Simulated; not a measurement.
Ge3H8O10 at 7 levels of theory: results, times and hardware

Ge3H8O10 has 21 atoms, and is taken here as neutral and with spin multiplicity 1. A run at the MP2/def2-SVP level (276 basis functions) finished in 34 s, on 4 threads of an Intel Xeon at 2.5 GHz, building on an earlier run. Every run below took under five minutes.

Neighbour distances: Ge–O 1.65 to 2.17 Å, O–O 1.46 to 1.57 Å, Ge–H 1.53 Å, O–H 0.98 to 1.01 Å. Single points, computed with an electronic-structure code. Settings: no search from other starts. Each one ran with 4 threads of an Intel Xeon at 2.5 GHz.

Method     Basis                      Energy (hartree)  Correlation energy (hartree)  HOMO–LUMO gap (eV)  Wall time  Notes
PBE-D4     def2-SVP (276 functions)   −6984.99322       –                             3.19                12 s       started from an earlier run
r²SCAN-D4  def2-TZVP (502 functions)  −6988.02103       –                             3.75                47 s       started from an earlier run
HF         6-31G (187 functions)      −6977.97991       –                             13.64               13 s
B3LYP-D4   6-31G (187 functions)      −6986.92637       –                             5.15                16 s
PBE0-D4    def2-SVP (276 functions)   −6985.09433       –                             5.98                28 s       started from an earlier run
PBE0-DH    STO-3G (112 functions)     −6904.05247       –                             –                   68 s       37 frozen orbitals; also forces
MP2        def2-SVP (276 functions)   −6980.48186       −2.61700                      –                   34 s       37 frozen orbitals; started from an earlier run

At the same numerical settings on the same kind of machine, B3LYP-D4/6-31G took about 1.2 times as long as HF/6-31G. No ratio to HF/6-31G is drawn for PBE0-D4/def2-SVP, PBE0-DH/STO-3G or MP2/def2-SVP, since the runs differ in settings.

The MP2/def2-SVP run was launched with:
    dft run in.yaml --threads 4 --pin off --events-out ev --progress --plain --max-ram 6963MiB

Times are wall-clock times, each measured once on a shared host, where other jobs can slow it. The program was a development build of December 2026, and later builds may differ in speed. The results hold for the settings shown, and need not be converged.
